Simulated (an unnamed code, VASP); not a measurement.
How long does B3LYP take for LaP?

The system is a crystal of composition LaP. A relaxation of cell and atoms at the B3LYP level (2 atoms, 4×4×4 k mesh) took 22 s in the unnamed code, on 2 threads of an AMD EPYC 9R45 (Zen 5).

Starting cell: 2 atoms, space group Fm-3m, edges of 4.260 Å, angles of 60°, 27.34 Å³ per atom. Relaxations of cell and atoms, run with the unnamed code. Settings: no spin polarisation.

Method  Basis                         k mesh    Relaxed volume (Å³/atom)  Gap (eV)  Wall time  Hardware                                                Notes
PBE     PAW, 420 eV                   11×11×11  27.73                     none      7.0 s      2 threads, Intel Xeon Platinum 8488C (Sapphire Rapids)
r²SCAN  PAW (an earlier set), 500 eV  9×9×9     27.97                     0.14      5.4 s      2 threads, AMD EPYC 9R45 (Zen 5)
HF      PAW, 420 eV                   4×4×4     30.78                     5.11      44 s       2 threads, Intel Xeon Platinum 8488C (Sapphire Rapids)
B3LYP   PAW, 420 eV                   4×4×4     28.91                     0.83      22 s       2 threads, AMD EPYC 9R45 (Zen 5)                        also fields on a grid
HSE06   PAW, 420 eV                   4×4×4     27.78                     0.12      24 s       2 threads, Intel Xeon 6975P-C (Granite Rapids)          also fields on a grid
PBE0    PAW, 420 eV                   4×4×4     27.83                     0.77      41 s       2 threads, Intel Xeon Platinum 8488C (Sapphire Rapids)
PBE0    PAW, 420 eV                   4×4×4     27.83                     0.77      30 s       1 × NVIDIA H100 + 2 threads, AMD EPYC 7R13 (Zen 3)

No ratio to PBE is drawn for the higher levels, since the runs differ in hardware or settings.

The starting cell is the same as at the start above. Relaxations of cell and atoms, run with VASP 6.6.1. Settings: no spin polarisation.

Method       Basis                k mesh  Relaxed volume (Å³/atom)  Gap (eV)  Hardware
RPBE-D3(BJ)  PAW (La, P), 600 eV  8×8×8   21.69                     none      1 MPI rank, Intel Xeon 6975P-C (Granite Rapids)
r²SCAN       PAW (La, P), 600 eV  8×8×8   27.91                     0.10      1 MPI rank, Intel Xeon Platinum 8259CL (Cascade Lake)
HF           PAW (La, P), 500 eV  4×4×4   30.53                     5.24      1 MPI rank, Intel Xeon 6975P-C (Granite Rapids)
HSE06        PAW (La, P), 500 eV  4×4×4   27.71                     0.11      1 MPI rank, AMD EPYC 7R13 (Zen 3)

The cell relaxes to 27.91 Å³ per atom with r²SCAN, against 21.69 with RPBE-D3(BJ).

The B3LYP run was launched with:
    dft run input.yaml --threads 2 --pin off --max-ram 5632MiB --backend cpu --events-out ev --progress --plain --runs-dir out

Each time is the wall time of a single run on a shared host, where other jobs can slow it. Other jobs may have used the GPU too. The times of the unnamed code are those of a development build of December 2026. Gaps are read on the k mesh, which can miss the band edges. Some runs may not have reached the lowest state. Results belong to these settings; their convergence is not shown here.
